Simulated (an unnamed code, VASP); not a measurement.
# Cr7 at 2 levels of theory: results, times and hardware

The system is a slab of composition Cr7. A relaxation of the atoms at the r²SCAN level (7 atoms, 15×15×1 k mesh) finished in 1.8 min in the unnamed code, on 2 threads of an AMD EPYC 9R45 (Zen 5).

Starting cell: 7 atoms, edges of 2.450, 2.450 and 27.003 Å, angles of 90°, 90° and 109.5°. Relaxation of the atoms, run with the unnamed code. Further output: fields on a grid. Settings: plane waves to 500 eV with PAW; a 15×15×1 k mesh; no spin polarisation. r²SCAN took 1.8 min on 2 threads of an AMD EPYC 9R45 (Zen 5). Result: no gap.

Another structure of this composition, at the start: 7 atoms, edges of 2.849, 2.849 and 24.546 Å, angles of 90°. Relaxation of the atoms, computed with VASP 6.6.1. Further output: populations. Settings: plane waves to 520 eV with PAW (Cr_pv); a 14×14×1 k mesh; spin-polarised; PBE. Result: no gap, net moment 3.83 μB.

The r²SCAN run was launched with `dft run input.yaml --threads 2 --pin off --max-ram 5120MiB --backend cpu --events-out ev --progress --plain --runs-dir out`.

Times are wall-clock times, each measured once on a host shared with other jobs, which makes it rough. The times of the unnamed code are those of a development build of December 2026. Results belong to these settings; their convergence is not shown here.
